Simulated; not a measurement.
# The cost of calculations on C6H6O

C6H6O (SMILES C#CC(O)=CC=C) has 13 atoms, and is taken here as neutral and with spin multiplicity 1. A run at the CCSD(T)/def2-SVP level (128 basis functions) needed 9.0 s, on 2 threads of an Intel Xeon 6975P-C (Granite Rapids). Every run below took under ten seconds.

Neighbour distances: C–O 1.37 Å, C–C 1.23 to 1.44 Å, O–H 0.98 Å, C–H 1.08 to 1.11 Å. Single points, run with an electronic-structure code. Each one ran with 2 threads of an Intel Xeon 6975P-C (Granite Rapids).

| Method | Basis | Energy (hartree) | Correlation energy (hartree) | Wall time | Notes |
| --- | --- | --- | --- | --- | --- |
| MP2 | def2-TZVPP (301 functions) | −306.74543 | −1.18138 | 7.2 s | 7 frozen orbitals |
| CCSD(T) | def2-SVP (128 functions) | −306.27008 | −1.05394 | 9.0 s | 7 frozen orbitals |

No ratio is drawn from the two times, since the runs differ in settings.

Another geometry was used too. Neighbour distances: C–O 1.36 Å, C–C 1.20 to 1.44 Å, O–H 0.96 Å, C–H 1.05 to 1.09 Å. Single point, run with an electronic-structure code. Settings: def2-SVP (128 functions); no search from other starts. r²SCAN-D4 took 1.0 s on 2 threads of an Intel Xeon 6975P-C (Granite Rapids). Result: energy −306.94944 hartree, HOMO–LUMO gap 3.36 eV.

The CCSD(T)/def2-SVP run was launched with `dft run input.yaml --threads 2 --pin off --max-ram 5220MiB --events-out events.jsonl --progress --plain --runs-dir runs`.

Each time is the wall time of a single run on a shared host, where other jobs can slow it. The program was a development build of December 2026, and later builds may differ in speed. Unless noted, its times include a search for a lower state from other starts. The results hold for the settings shown, and need not be converged.
